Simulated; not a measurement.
# What LDA and CCSD(T) cost for CH4ClFSi

CH4ClFSi (SMILES FC([SiH3])Cl) has 8 atoms, and is taken here as neutral and with spin multiplicity 1. A run at the CCSD(T)/def2-TZVPP level (202 basis functions) took 62 s, on 2 threads of an AMD EPYC 7B13 (Zen 3). Every run below took under five minutes.

Neighbour distances include: C–Cl 1.78 Å, Si–C 1.91 Å, C–F 1.37 Å, Si–H 1.48 to 1.49 Å. Single points, run with an electronic-structure code. Each run used 2 threads of an AMD EPYC 7B13 (Zen 3).

| Method | Basis | Energy (hartree) | Correlation energy (hartree) | HOMO–LUMO gap (eV) | Dipole (D) | Wall time | Notes |
| --- | --- | --- | --- | --- | --- | --- | --- |
| LDA | def2-TZVPP (202 functions) | −886.44428 | – | 5.83 | – | 1.4 s |  |
| revPBE-D4 | def2-TZVPP (202 functions) | −889.93841 | – | 5.97 | – | 2.0 s |  |
| B97M-V | def2-TZVPP (202 functions) | −889.87912 | – | 6.55 | – | 8.0 s |  |
| r²SCAN-D4 | def2-TZVPP (202 functions) | −889.98929 | – | 6.54 | 1.73 | 4.6 s | also forces |
| CAM-B3LYP-D4 | def2-TZVPP (202 functions) | −890.09201 | – | 10.69 | – | 3.4 s |  |
| HSE06-D4 | def2-TZVPP (202 functions) | −889.67657 | – | 7.49 | – | 3.5 s |  |
| PBE0-D4 | def2-TZVPP (202 functions) | −889.69771 | – | 8.27 | – | 3.2 s |  |
| PBE-QIDH | def2-TZVPP (202 functions) | −889.50602 | – | – | – | 5.5 s | 12 frozen orbitals |
| MP2 | def2-QZVPP (374 functions) | −888.95799 | −0.79902 | – | – | 16 s | 12 frozen orbitals |
| RPA@PBE | def2-TZVPP (202 functions) | −889.29606 | −1.22093 | – | – | 4.0 s | 12 frozen orbitals |
| CCSD(T) | def2-TZVPP (202 functions) | −888.93873 | −0.80781 | – | – | 62 s | 12 frozen orbitals |

At the same numerical settings on the same kind of machine, PBE-QIDH/def2-TZVPP took about 4.1 times as long as LDA/def2-TZVPP, RPA@PBE/def2-TZVPP about 2.9 times and CCSD(T)/def2-TZVPP about 46 times. No ratio to LDA/def2-TZVPP is drawn for r²SCAN-D4/def2-TZVPP or MP2/def2-QZVPP, since the runs differ in settings.

The CCSD(T)/def2-TZVPP run was launched with `dft run in.yaml --threads 2 --pin off --events-out ev --progress --plain --max-ram 4352MiB`.

Each time is the wall time of a single run on a host shared with other jobs, which makes it rough. The times of the program are those of a development build of December 2026. Unless noted, its times include a search for a lower state from other starts. Results belong to these settings; their convergence is not shown here.
